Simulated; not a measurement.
# The cost of calculations on VSeCl3

VSeCl3 has 5 atoms, and is taken here with a charge of +1 and with spin multiplicity 2. A run at the PBE0-D4/def2-SVP level (117 basis functions) finished in 2.4 min, on 1 thread of an Intel Xeon Platinum 8375C (Ice Lake). Every run below took under five minutes.

Neighbour distances: V–Se 2.11 Å, V–Cl 2.12 Å. Single point with forces, computed with an electronic-structure code. Settings: def2-SVP (117 functions); unrestricted. PBE0-D4 took 2.4 min on 1 thread of an Intel Xeon Platinum 8375C (Ice Lake). Result: energy −4724.18053 hartree.

Another geometry was used too. Neighbour distances: V–Se 2.15 Å, V–Cl 2.14 Å. Single point with forces, computed with an electronic-structure code. Settings: def2-SVP (117 functions); unrestricted. PBE-D4 took 56 s on 1 thread of an Intel Xeon Platinum 8375C (Ice Lake). Result: energy −4724.05055 hartree.

The PBE0-D4 run was launched with `dft run input.yaml --threads 1 --pin off --max-ram 2560MiB --backend cpu --events-out ev --progress --plain --runs-dir out`.

Times are wall-clock times, each measured once on a host shared with other jobs, which makes it rough. The program was a development build of December 2026, and later builds may differ in speed. Unless noted, its times include a search for a lower state from other starts. Results belong to these settings; their convergence is not shown here.
